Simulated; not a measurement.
# C3H10B2O at 4 levels of theory: results, times and hardware

C3H10B2O (SMILES BOBC(C)C) has 16 atoms, and is taken here as neutral and with spin multiplicity 1. A run at the CCSD(T)/def2-SVP level (134 basis functions) took 13 s, on 4 threads of an Arm Neoverse V2. Every run below took under a minute.

Neighbour distances include: B–O 1.33 to 1.34 Å, C–C 1.52 to 1.53 Å, B–C 1.58 Å, C–H 1.10 to 1.11 Å. Single points, computed with an electronic-structure code. Each one ran with 4 threads of an Arm Neoverse V2.

| Method | Basis | Energy (hartree) | Correlation energy (hartree) | HOMO–LUMO gap (eV) | Dipole (D) | Wall time | Notes |
| --- | --- | --- | --- | --- | --- | --- | --- |
| PBE0 | def2-SVPD (203 functions) | −244.85954 | – | 7.46 | 0.76 | 3.3 s | also forces |
| MP2 | def2-TZVPP (326 functions) | −244.79114 | −0.96200 | – | – | 4.5 s | 6 frozen orbitals |
| CCSD(T) | def2-SVP (134 functions) | −244.43649 | −0.87794 | – | – | 13 s | 6 frozen orbitals |

No ratio to PBE0/def2-SVPD is drawn for MP2/def2-TZVPP or CCSD(T)/def2-SVP, since the runs differ in settings.

Another geometry was used too. Neighbour distances include: B–O 1.30 Å, C–C 1.53 to 1.54 Å, B–C 1.61 Å, C–H 1.09 to 1.10 Å. Single point, computed with an electronic-structure code. Settings: def2-SVP (134 functions); no search from other starts. r²SCAN-D4 took 1.3 s on 4 threads of an Arm Neoverse V2. Result: energy −244.99139 hartree.

The CCSD(T)/def2-SVP run was launched with `dft run input.yaml --threads 4 --pin off --max-ram 7830MiB --events-out events.jsonl --progress --plain --runs-dir runs`.

Each time is the wall time of a single run on a host shared with other jobs, which makes it rough. The times of the program are those of a development build of December 2026. Unless noted, its times include a search for a lower state from other starts. Results belong to these settings; their convergence is not shown here.
